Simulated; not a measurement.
# C5H4FNSi: results and run times by method

C5H4FNSi (SMILES N#CC1=C[SiH2]C=C1F) has 12 atoms, and is taken here as neutral and with spin multiplicity 1. A run at the r²SCAN-D4/def2-SVP level (136 basis functions) needed 6.0 s, on 2 threads of an AMD EPYC (Zen 3). Every run below took under ten seconds.

Neighbour distances include: Si–C 1.88 to 1.89 Å, C–F 1.34 Å, C–N 1.15 Å, C–C 1.33 to 1.47 Å. Single points, run with an electronic-structure code. Hardware for each run: 2 threads of an AMD EPYC (Zen 3).

| Method | Basis | Energy (hartree) | HOMO–LUMO gap (eV) | Wall time | Notes |
| --- | --- | --- | --- | --- | --- |
| r²SCAN-D4 | def2-SVP (136 functions) | −636.40021 | 3.22 | 6.0 s | no search from other starts |
| HF | STO-3G (48 functions) | −626.67481 | – | 0.84 s |  |

No cost ratio is given, since the runs differ in settings.

The r²SCAN-D4/def2-SVP run was launched with `dft run input.yaml --threads 2 --pin off --max-ram 5220MiB --events-out events.jsonl --progress --plain --runs-dir runs`.

Times are wall-clock times, each measured once on a shared host, where other jobs can slow it. The times of the program are those of a development build of December 2026. Unless noted, its times include a search for a lower state from other starts. Results belong to these settings; their convergence is not shown here.
